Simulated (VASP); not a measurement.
# LuF3 at 2 levels of theory: results, times and hardware

The system is a crystal of composition LuF3. A relaxation of cell and atoms at the r²SCAN level (4 atoms, 8×8×6 k mesh) took 42 min in VASP, with 1 MPI rank on an AMD EPYC (Zen 5).

Starting cell: 4 atoms, space group P4/mmm, edges of 3.234, 3.234 and 4.458 Å, angles of 90°, 11.65 Å³ per atom. Relaxations of cell and atoms, run with VASP 6.6.1. Settings: an 8×8×6 k mesh; no spin polarisation. Each one ran with 1 MPI rank on an AMD EPYC (Zen 5).

| Method | Basis | Relaxed volume (Å³/atom) | Gap (eV) | Wall time |
| --- | --- | --- | --- | --- |
| PBE | PAW (F, Lu), 600 eV | 11.68 | 1.47 | 4.1 min |
| r²SCAN | PAW (F, Lu), 660 eV | 11.14 | 1.94 | 42 min |

No ratio is drawn from the two times, since the runs differ in settings. The time of r²SCAN includes a first relaxation with PBE, which took 5.0 min.

Each step of the r²SCAN run was launched with `mpirun -np 1 vasp_std > vasp.out`.

Times are wall-clock times, each measured once on a shared host, where other jobs can slow it. Gaps are read on the k mesh, which can miss the band edges. Results belong to these settings; their convergence is not shown here.
